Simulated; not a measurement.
# What LDA and CCSD(T) cost for C2H7InOS

C2H7InOS has 12 atoms, and is taken here as neutral and with spin multiplicity 1. A run at the CCSD(T)/def2-SVP level (121 basis functions) finished in 15 s, on 4 threads of an Arm Neoverse V1.

Neighbour distances include: In–S 2.46 Å, In–O 2.47 Å, C–S 1.81 Å, C–O 1.42 to 1.44 Å. Single points, computed with an electronic-structure code. Settings: core potential. Each one ran with 4 threads of an Arm Neoverse V1.

| Method | Basis | Energy (hartree) | Correlation energy (hartree) | HOMO–LUMO gap (eV) | Dipole (D) | Wall time | Notes |
| --- | --- | --- | --- | --- | --- | --- | --- |
| LDA | def2-TZVPP (283 functions) | −741.05486 | – | 3.36 | – | 1.9 s |  |
| revPBE-D4 | def2-TZVPP (283 functions) | −743.99582 | – | 3.58 | – | 3.1 s |  |
| B97M-V | def2-TZVPP (283 functions) | −743.92467 | – | 3.89 | – | 14 s |  |
| r²SCAN-D4 | def2-TZVPP (283 functions) | −744.00028 | – | 4.05 | 2.32 | 7.5 s | also forces |
| HSE06-D4 | def2-TZVPP (283 functions) | −743.71200 | – | 4.66 | – | 5.5 s |  |
| PBE0-D4 | def2-TZVPP (283 functions) | −743.72992 | – | 5.41 | – | 5.0 s |  |
| r²SCANh-D4 | def2-TZVPP (283 functions) | −743.97681 | – | 4.74 | – | 8.5 s |  |
| PBE-QIDH | def2-TZVPP (283 functions) | −743.41118 | – | – | – | 10 s | 12 frozen orbitals |
| MP2 | def2-TZVPP (283 functions) | −742.53535 | −1.05947 | – | – | 6.0 s | 12 frozen orbitals |
| RPA@PBE | def2-TZVPP (283 functions) | −743.08951 | −1.68746 | – | – | 11 s | 12 frozen orbitals |
| CCSD(T) | def2-SVP (121 functions) | −741.92694 | −0.77479 | – | – | 15 s | 12 frozen orbitals |

On like hardware and at like settings, PBE-QIDH/def2-TZVPP took about 5.2 times as long as LDA/def2-TZVPP, MP2/def2-TZVPP about 3.1 times and RPA@PBE/def2-TZVPP about 5.5 times. No ratio to LDA/def2-TZVPP is drawn for r²SCAN-D4/def2-TZVPP or CCSD(T)/def2-SVP, since the runs differ in settings.

The CCSD(T)/def2-SVP run was launched with `dft run in.yaml --threads 4 --pin off --events-out ev --progress --plain --max-ram 10444MiB`.

Each time is the wall time of a single run on a host shared with other jobs, which makes it rough. The times of the program are those of a development build of December 2026. Unless noted, its times include a search for a lower state from other starts. Results belong to these settings; their convergence is not shown here.
